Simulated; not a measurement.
Si2H4OBrCl at 2 levels of theory: results, times and hardware

Si2H4OBrCl has 9 atoms, and is taken here as neutral and with spin multiplicity 1. A run at the r²SCAN-D4/def2-SVP level (120 basis functions) needed 1.1 s, on 2 threads of an Intel Xeon 6975P-C (Granite Rapids).

Neighbour distances include: Si–Br 2.27 Å, Si–Cl 2.06 Å, Si–O 1.65 Å, Si–H 1.45 to 1.46 Å. No bond of normal length joins SiBrCl and SiH4O, which come within 2.38 Å. Single points, computed with an electronic-structure code. Each run used 2 threads of an Intel Xeon 6975P-C (Granite Rapids).

Method     Basis                     Energy (hartree)  HOMO–LUMO gap (eV)  Wall time  Notes
r²SCAN-D4  def2-SVP (120 functions)  −3690.24140       3.77                1.1 s      no search from other starts
HF         STO-3G (54 functions)     −3646.71960       –                   0.22 s

No cost ratio is given, since the runs differ in settings.

The r²SCAN-D4/def2-SVP run was launched with:
    dft run input.yaml --threads 2 --pin off --max-ram 4350MiB --events-out events.jsonl --progress --plain --runs-dir runs

Times are wall-clock times, each measured once on a shared host, where other jobs can slow it. The program was a development build of December 2026, and later builds may differ in speed. Unless noted, its times include a search for a lower state from other starts. Results belong to these settings; their convergence is not shown here.
